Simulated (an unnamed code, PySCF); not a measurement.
# The cost of calculations on C7H9P

C7H9P (SMILES Cc1ccpcc1C) has 17 atoms, and is taken here as neutral and with spin multiplicity 1. A run at the CCSD(T)/def2-SVP level (161 basis functions) needed 50 s in the unnamed code, on 4 threads of an Arm Neoverse V1.

Neighbour distances: C–P 1.73 to 1.74 Å, C–C 1.39 to 1.50 Å, C–H 1.10 Å. NMR calculations, computed with PySCF 2.14.0 (with in-house routines). Settings: pcSseg-1 (188 functions); density fitting. Hardware for each run: 1 thread of an Arm Neoverse V1.

| Method | Mean C shielding (ppm) | Mean H shielding (ppm) | HOMO–LUMO gap (eV) | Notes |
| --- | --- | --- | --- | --- |
| LDA | 63.0 | 26.45 | 3.82 |  |
| OPBE | 76.6 | 26.86 | 3.87 |  |
| B97-2 | 70.3 | 27.01 | 5.23 |  |
| PBE0 | 67.9 | 26.74 | 5.47 | continuum solvent, chloroform |

Another geometry was used too. Neighbour distances: C–P 1.75 Å, C–C 1.40 to 1.51 Å, C–H 1.10 to 1.11 Å. Single points, run with the unnamed code. Each run used 4 threads of an Arm Neoverse V1.

| Method | Basis | Energy (hartree) | Correlation energy (hartree) | Wall time | Notes |
| --- | --- | --- | --- | --- | --- |
| MP2 | def2-TZVPP (385 functions) | −612.43948 | −1.29525 | 16 s | 12 frozen orbitals |
| CCSD(T) | def2-SVP (161 functions) | −611.91060 | −1.17479 | 50 s | 12 frozen orbitals |

No cost ratio is given, since the runs differ in settings.

Another geometry was used too. Neighbour distances: C–P 1.73 Å, C–C 1.38 to 1.50 Å, C–H 1.08 to 1.09 Å. Single point, computed with the unnamed code. Settings: def2-SVP (161 functions); no search from other starts. r²SCAN-D4 took 2.8 s on 4 threads of an Arm Neoverse V1. Result: energy −613.01996 hartree.

The CCSD(T)/def2-SVP run was launched with `dft run input.yaml --threads 4 --pin off --max-ram 7830MiB --events-out events.jsonl --progress --plain --runs-dir runs`.

Each time is the wall time of a single run on a host shared with other jobs, which makes it rough. The unnamed code was a development build of December 2026, and later builds may differ in speed. Unless noted, its times include a search for a lower state from other starts. The results hold for the settings shown, and need not be converged.
